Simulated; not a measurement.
# CHLiS: results and run times by method

CHLiS (SMILES [Li-]1[CH]=[S+]1) has 4 atoms, and is taken here as neutral and with spin multiplicity 1. A run at the CCSD(T)/def2-TZVPP level (106 basis functions) finished in 3.9 s, on 1 thread of an Arm Neoverse V1. Every run below took under ten seconds.

Neighbour distances: C–S 1.66 Å, Li–S 2.23 Å, Li–C 1.91 Å, C–H 1.11 Å. Single points, run with an electronic-structure code. Each one ran with 1 thread of an Arm Neoverse V1.

| Method | Basis | Energy (hartree) | Correlation energy (hartree) | HOMO–LUMO gap (eV) | Dipole (D) | Wall time | Notes |
| --- | --- | --- | --- | --- | --- | --- | --- |
| PBE0 | def2-TZVPD (109 functions) | −444.20359 | – | 3.75 | 4.16 | 2.3 s | also forces |
| CCSD(T) | def2-TZVPP (106 functions) | −443.83694 | −0.41304 | – | – | 3.9 s | 6 frozen orbitals |

No ratio is drawn from the two times, since the runs differ in settings.

Another geometry was used too. Neighbour distances: C–S 1.66 Å, Li–S 2.42 Å, Li–C 1.91 Å, C–H 1.10 Å. Single point, computed with an electronic-structure code. Settings: def2-SVP (46 functions); no search from other starts. r²SCAN-D4 took 1.2 s on 1 thread of an Arm Neoverse V1. Result: energy −444.16573 hartree.

The CCSD(T)/def2-TZVPP run was launched with `dft run input.yaml --threads 1 --pin off --max-ram 2610MiB --events-out events.jsonl --progress --plain --runs-dir runs`.

Times are wall-clock times, each measured once on a host shared with other jobs, which makes it rough. The program was a development build of December 2026, and later builds may differ in speed. Unless noted, its times include a search for a lower state from other starts. The results hold for the settings shown, and need not be converged.
